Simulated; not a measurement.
# BSiH2OF: results and run times by method

BSiH2OF has 6 atoms, and is taken here as neutral and with spin multiplicity 1. A run at the r²SCAN-D4/def2-SVP level (70 basis functions) needed 0.78 s, on 1 thread of an Intel Xeon 6975P-C (Granite Rapids).

Neighbour distances: Si–F 1.65 Å, B–O 1.19 Å, Si–H 1.48 Å, B–H 1.14 Å. No bond of normal length joins BHO and SiHF, which come within 2.38 Å. Single points, run with an electronic-structure code. Each one ran with 1 thread of an Intel Xeon 6975P-C (Granite Rapids).
- r²SCAN-D4 (def2-SVP, 70 functions; no search from other starts): 0.78 s; energy −490.26494 hartree, HOMO–LUMO gap 3.18 eV
- HF (STO-3G, 26 functions): 0.10 s; energy −483.01195 hartree

No cost ratio is given, since the runs differ in settings.

The r²SCAN-D4/def2-SVP run was launched with `dft run input.yaml --threads 1 --pin off --max-ram 2610MiB --events-out events.jsonl --progress --plain --runs-dir runs`.

Times are wall-clock times, each measured once on a shared host, where other jobs can slow it. The program was a development build of December 2026, and later builds may differ in speed. Unless noted, its times include a search for a lower state from other starts. Results belong to these settings; their convergence is not shown here.
